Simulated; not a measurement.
# CH2Br2 at 2 levels of theory: results, times and hardware

CH2Br2 (SMILES BrCBr) has 5 atoms, and is taken here as neutral and with spin multiplicity 3, which need not be its ground state. A run at the B3LYP-D4/def2-TZVP level (139 basis functions) finished in 14 s, on 2 threads of an Intel Xeon Platinum 8488C (Sapphire Rapids). Every run below took under a minute.

Neighbour distances: C–Br 1.94 Å, C–H 1.08 Å. Single point with forces, computed with an electronic-structure code. Settings: def2-TZVP (139 functions); unrestricted. B3LYP-D4 took 14 s on 2 threads of an Intel Xeon Platinum 8488C (Sapphire Rapids). Result: energy −5187.51206 hartree, dipole 1.20 D.

Another geometry was used too. Neighbour distances: C–Br 1.94 Å, C–H 1.09 Å. Single point, run with an electronic-structure code. Settings: def2-SVP (88 functions); unrestricted; no search from other starts. r²SCAN-D4 took 1.5 s on 2 threads of an Intel Xeon Platinum 8559C (Emerald Rapids). Result: energy −5186.73534 hartree.

The B3LYP-D4/def2-TZVP run was launched with `dft run input.yaml --threads 2 --pin off --max-ram 6144MiB --backend cpu --events-out ev --progress --plain --runs-dir out`.

Times are wall-clock times, each measured once on a host shared with other jobs, which makes it rough. The times of the program are those of a development build of December 2026. Unless noted, its times include a search for a lower state from other starts. The results hold for the settings shown, and need not be converged.
